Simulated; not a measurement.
# The cost of calculations on CH3F3GeS

CH3F3GeS (SMILES C[S][Ge]([F])([F])[F]) has 9 atoms, and is taken here as neutral and with spin multiplicity 3, which need not be its ground state. A run at the PBE0/def2-SVPD level (178 basis functions) needed 20 s, on 2 threads of an Arm Neoverse V1.

Neighbour distances: Ge–S 2.16 Å, Ge–F 1.71 to 1.72 Å, C–S 1.83 Å, C–H 1.10 Å. Single point, run with an electronic-structure code. Settings: def2-SVPD (178 functions); unrestricted. PBE0 took 20 s on 2 threads of an Arm Neoverse V1. Result: energy −2813.24340 hartree.

Another geometry was used too. Neighbour distances: Ge–S 2.20 Å, Ge–F 1.73 to 1.74 Å, C–S 1.83 Å, C–H 1.09 Å. Single point, computed with an electronic-structure code. Settings: def2-SVP (121 functions); unrestricted; no search from other starts. r²SCAN-D4 took 5.4 s on 2 threads of an Arm Neoverse V1. Result: energy −2813.76505 hartree.

The PBE0/def2-SVPD run was launched with `dft run input.yaml --threads 2 --pin off --max-ram 5220MiB --events-out events.jsonl --progress --plain --runs-dir runs`.

Times are wall-clock times, each measured once on a shared host, where other jobs can slow it. The program was a development build of December 2026, and later builds may differ in speed. Unless noted, its times include a search for a lower state from other starts. Results belong to these settings; their convergence is not shown here.
